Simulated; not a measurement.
# Zr2H4O6 at 10 levels of theory: results, times and hardware

Zr2H4O6 has 12 atoms, and is taken here as neutral and with spin multiplicity 1. A run at the CCSD(T)/def2-SVP level (166 basis functions) finished in 3.1 min, on 4 threads of an Arm Neoverse V1, building on an earlier run. Every run below took under five minutes.

Neighbour distances include: Zr–Zr 3.26 Å, Zr–O 1.76 to 2.57 Å, O–O 1.51 Å, Zr–H 1.90 Å. Single points, run with an electronic-structure code. Settings: no search from other starts. Hardware for each run: 4 threads of an Arm Neoverse V1.

| Method | Basis | Energy (hartree) | Correlation energy (hartree) | HOMO–LUMO gap (eV) | Wall time | Notes |
| --- | --- | --- | --- | --- | --- | --- |
| PBE-D4 | def2-TZVP (290 functions) | −547.94828 | – | 3.03 | 4.5 s | core potential; started from an earlier run |
| r²SCAN-D4 | def2-TZVP (290 functions) | −548.20841 | – | 3.54 | 11 s | core potential; started from an earlier run |
| HF | STO-3G (88 functions) | −7452.32861 | – | 12.96 | 1.2 s |  |
| B3LYP-D4 | def2-TZVP (290 functions) | −548.41508 | – | 4.70 | 7.5 s | core potential; started from an earlier run |
| PBE0-D4 | def2-TZVP (290 functions) | −547.85944 | – | 5.20 | 8.0 s | core potential; started from an earlier run |
| r²SCANh-D4 | def2-TZVP (290 functions) | −548.13791 | – | 4.34 | 13 s | core potential; started from an earlier run |
| B2GP-PLYP | def2-mTZVP (222 functions) | −547.58986 | – | – | 24 s | 6 frozen orbitals; core potential; also forces |
| MP2 | def2-TZVP (290 functions) | −547.12300 | −2.08472 | – | 9.5 s | 6 frozen orbitals; core potential; started from an earlier run |
| RPA@PBE | def2-TZVP (290 functions) | −547.96023 | −3.07303 | – | 16 s | 6 frozen orbitals; core potential; started from an earlier run |
| CCSD(T) | def2-SVP (166 functions) | −546.17153 | −1.71003 | – | 3.1 min | 6 frozen orbitals; core potential; started from an earlier run |

No ratio to PBE-D4/def2-TZVP is drawn for the higher levels, because of different settings or a start from an earlier run.

The CCSD(T)/def2-SVP run was launched with `dft run in.yaml --threads 4 --pin off --events-out ev --progress --plain --max-ram 4787MiB`.

Each time is the wall time of a single run on a shared host, where other jobs can slow it. The times of the program are those of a development build of December 2026. The results hold for the settings shown, and need not be converged.
